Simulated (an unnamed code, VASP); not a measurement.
# LiF: results and run times by method

The system is a crystal of composition LiF. A run at the G₀W₀@PBE level (2 atoms, 8×8×8 k mesh) finished in 19 s in the unnamed code, on 2 threads of an Arm Neoverse N1.

Cell: 2 atoms, space group Pm-3m, edges of 2.516 Å, angles of 90°, 7.97 Å³ per atom. Single points, run with the unnamed code. Settings: no spin polarisation.

| Method | Basis | k mesh | Gap (eV) | Pressure (GPa) | Correlation energy (eV/atom) | Wall time | Hardware | Notes |
| --- | --- | --- | --- | --- | --- | --- | --- | --- |
| PBE | PAW, 420 eV | 10×10×10 | 7.93 | 3.9 | – | 2.1 s | 2 threads, Intel Xeon at 2.5 GHz (Skylake/Cascade Lake) | also forces, stress and bands on a path |
| r²SCAN | PAW, 500 eV | 8×8×8 | 8.91 | 0.0 | – | 0.79 s | 2 threads, Arm Neoverse V1 | also forces and stress |
| HF | PAW, 420 eV | 8×8×8 | 20.49 | 0.4 | – | 70 s | 2 threads, Intel Xeon at 2.5 GHz (Skylake/Cascade Lake) | also forces, stress and bands on a path |
| HSE06 | PAW, 420 eV | 8×8×8 | 10.17 | 0.8 | – | 65 s | 2 threads, Intel Xeon at 2.5 GHz (Skylake/Cascade Lake) | also forces, stress and bands on a path |
| PBE0 | PAW, 420 eV | 8×8×8 | 10.93 | 0.6 | – | 66 s | 2 threads, Intel Xeon at 2.5 GHz (Skylake/Cascade Lake) | also forces, stress and bands on a path |
| RPA@PBE | norm-conserving potentials, 1320 eV | 6×6×6 | – | – | −7.767 | 4.1 min | 1 × NVIDIA H100 + 2 threads, AMD EPYC 7R13 (Zen 3) | response to 480 eV, extrapolated; also fields on a grid |
| G₀W₀@LDA | PAW, 420 eV | 6×6×6 | 11.74 | – | – | 11 s | 2 threads, Arm Neoverse N1 | 59 empty bands; screening to 140 eV; contour deformation |
| G₀W₀@PBE | PAW, 420 eV | 8×8×8 | 11.63 | – | – | 19 s | 2 threads, Arm Neoverse N1 | 25 empty bands; screening to 80 eV; contour deformation |
| G₀W₀@r²SCAN | PAW, 500 eV | 6×6×6 | 12.25 | – | – | 14 s | 2 threads, Arm Neoverse N1 | 59 empty bands; screening to 140 eV; contour deformation |

On like hardware and at like settings, PBE0 took about as long as HF. No ratio to HF is drawn for some of the others, since the runs differ in hardware and settings. The 11.74 eV of G₀W₀@LDA is a quasiparticle gap; its starting point has 7.74 eV.

Another cell: 2 atoms, space group Pm-3m, edges of 2.560 Å, angles of 90°, 8.39 Å³ per atom. Single points, run with VASP 6.6.1. Settings: no spin polarisation.

| Method | Basis | k mesh | Gap (eV) | Hardware | Notes |
| --- | --- | --- | --- | --- | --- |
| PBE | PAW (F_GW, Li_GW), 500 eV | 7×7×7 | 7.50 | 1 MPI rank, Intel Xeon Platinum 8259CL (Cascade Lake) |  |
| r²SCAN | PAW (F, Li_sv), 520 eV | 7×7×7 | 8.67 | 1 MPI rank, AMD EPYC 9R45 (Zen 5) |  |
| G₀W₀@PBE | PAW (F_GW, Li_GW), 500 eV | 7×7×7 | 11.30 | 1 MPI rank, Intel Xeon Platinum 8259CL (Cascade Lake) | 42 bands; screening to 100 eV; PRECFOCK = Fast |
| QSGW₀@PBE | PAW (F_GW, Li_GW), 500 eV | 4×4×4 | 12.59 | 1 MPI rank, Intel Xeon Platinum 8259CL (Cascade Lake) | 42 bands; screening to 100 eV; 4 iterations; PRECFOCK = Fast |
| evGW₀@PBE | PAW (F_GW, Li_GW), 500 eV | 7×7×7 | 12.09 | 1 MPI rank, Intel Xeon 6975P-C (Granite Rapids) | 73 bands; screening to 150 eV; 4 iterations; PRECFOCK = Fast |

The 11.30 eV of G₀W₀@PBE is a quasiparticle gap; its starting point has 7.50 eV.

Starting cell: 2 atoms, space group Pm-3m, edges of 2.516 Å, angles of 90°, 7.97 Å³ per atom. Relaxation of cell and atoms, run with the unnamed code. Settings: plane waves to 420 eV with PAW; a 6×6×6 k mesh; no spin polarisation. HSE06 took 65 s on 2 threads of an Intel Xeon at 2.5 GHz (Skylake/Cascade Lake). Result: relaxed volume 8.05 Å³/atom, gap 10.07 eV.

Starting cell: 2 atoms, space group Pm-3m, edges of 2.560 Å, angles of 90°, 8.39 Å³ per atom. Relaxations of cell and atoms, run with VASP 6.6.1. Settings: plane waves to 600 eV with PAW (F, Li_sv); a 10×10×10 k mesh; no spin polarisation. Each run used 1 MPI rank on an Intel Xeon 6975P-C (Granite Rapids).

| Method | Relaxed volume (Å³/atom) | Gap (eV) |
| --- | --- | --- |
| LDA | 7.42 | 8.38 |
| r²SCAN | 7.83 | 9.29 |

The cell relaxes to 7.83 Å³ per atom with r²SCAN, against 7.42 with LDA.

The G₀W₀@PBE (unnamed code) run was launched with `dft run input.yaml --threads 2 --pin off --max-ram 3686MiB --backend cpu --events-out ev --progress --plain --runs-dir out`.

Times are wall-clock times, each measured once on a shared host, where other jobs can slow it. Other jobs may have used the GPU too. The unnamed code was a development build of December 2026, and later builds may differ in speed. Gaps are read on the k mesh, which can miss the band edges. Results belong to these settings; their convergence is not shown here.
